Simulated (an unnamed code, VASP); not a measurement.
# The cost of calculations on Cd4TeSe3

The system is a periodic cell of composition Cd4TeSe3. A run at the HSE06 level (64 atoms, 1×1×1 shifted k mesh) took 66 s in the unnamed code, on one NVIDIA GB200 GPU and 8 threads of an Arm Neoverse V2.

Cell: 64 atoms, space group P1, edges of 12.365 Å, angles of 90°, 29.54 Å³ per atom. Single point with forces, populations and analysis of states, run with the unnamed code. Settings: plane waves to 420 eV with PAW; a 1×1×1 shifted k mesh; no spin polarisation; symmetry off. HSE06 took 66 s on one NVIDIA GB200 GPU and 8 threads of an Arm Neoverse V2. Result: gap 2.44 eV, largest force 0.031 eV/Å.

The cell is the same as above. Single point with forces and stress, run with VASP 6.6.1. Settings: plane waves to 500 eV with PAW (Cd, Se, Te); a 1×1×1 shifted k mesh; no spin polarisation; symmetry off. PBEsol result: gap 1.52 eV, pressure 0.3 GPa, largest force 0.024 eV/Å.

The HSE06 run was launched with `dft run in.yaml --threads 8 --pin off --max-ram 118750MiB --runs-dir r --events-out ev --progress --plain --backend cuda --devices 0, --max-vram 170GiB`.

Times are wall-clock times, each measured once on a host shared with other jobs, which makes it rough. Other jobs may have used the GPU too. The unnamed code was a development build of December 2026, and later builds may differ in speed. Gaps are read on the k mesh, which can miss the band edges. Results belong to these settings; their convergence is not shown here.
